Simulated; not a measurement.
# How long does CCSD(T) take for CH5GeO?

CH5GeO has 8 atoms, and is taken here with a charge of +1 and with spin multiplicity 1. A run at the CCSD(T)/def2-TZVPP level (180 basis functions) finished in 76 s, on 2 threads of an Arm Neoverse V1.

Neighbour distances: Ge–O 2.06 Å, Ge–C 1.94 Å, O–H 0.97 Å, C–H 1.09 to 1.10 Å. Single points, run with an electronic-structure code. Settings: def2-TZVPP (180 functions). Each run used 2 threads of an Arm Neoverse V1.

| Method | Energy (hartree) | Correlation energy (hartree) | HOMO–LUMO gap (eV) | Wall time | Notes |
| --- | --- | --- | --- | --- | --- |
| PBE-D4 | −2192.68102 | – | – | 2.1 s |  |
| r²SCAN-D4 | −2193.05312 | – | – | 4.5 s |  |
| B3LYP-D4 | −2193.19070 | – | – | 3.6 s |  |
| PBE0-D4 | −2192.73900 | – | 4.81 | 3.2 s |  |
| ωB97M-V | −2192.96563 | – | – | 11 s |  |
| CCSD(T) | −2191.51322 | −0.69052 | – | 76 s | 11 frozen orbitals |

At the same numerical settings on the same kind of machine, r²SCAN-D4 took about 2.1 times as long as PBE-D4, ωB97M-V about 4.9 times and CCSD(T) about 35 times.

The CCSD(T) run was launched with `dft run in.yaml --threads 2 --pin off --events-out ev --progress --plain --max-ram 4352MiB`.

Each time is the wall time of a single run on a host shared with other jobs, which makes it rough. The times of the program are those of a development build of December 2026. Unless noted, its times include a search for a lower state from other starts. The results hold for the settings shown, and need not be converged.
